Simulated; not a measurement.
# What HF and r²SCAN cost for C4H6Li

C4H6Li has 11 atoms, and is taken here with a charge of +1 and with spin multiplicity 1. A run at the r²SCAN-D4/def2-SVP level (95 basis functions) took 1.6 s, on 2 threads of an Arm Neoverse V2. Every run below took under ten seconds.

Neighbour distances: C–C 1.49 to 1.50 Å, Li–C 2.33 Å, C–H 1.08 to 1.09 Å. Single points, run with an electronic-structure code. Hardware for each run: 2 threads of an Arm Neoverse V2.
- r²SCAN-D4 (def2-SVP, 95 functions; no search from other starts): 1.6 s; energy −163.04216 hartree
- HF (STO-3G, 31 functions): 0.10 s; energy −160.17671 hartree

No ratio is drawn from the two times, since the runs differ in settings.

The r²SCAN-D4/def2-SVP run was launched with `dft run input.yaml --threads 2 --pin off --max-ram 4350MiB --events-out events.jsonl --progress --plain --runs-dir runs`.

Times are wall-clock times, each measured once on a shared host, where other jobs can slow it. The times of the program are those of a development build of December 2026. Unless noted, its times include a search for a lower state from other starts. Results belong to these settings; their convergence is not shown here.
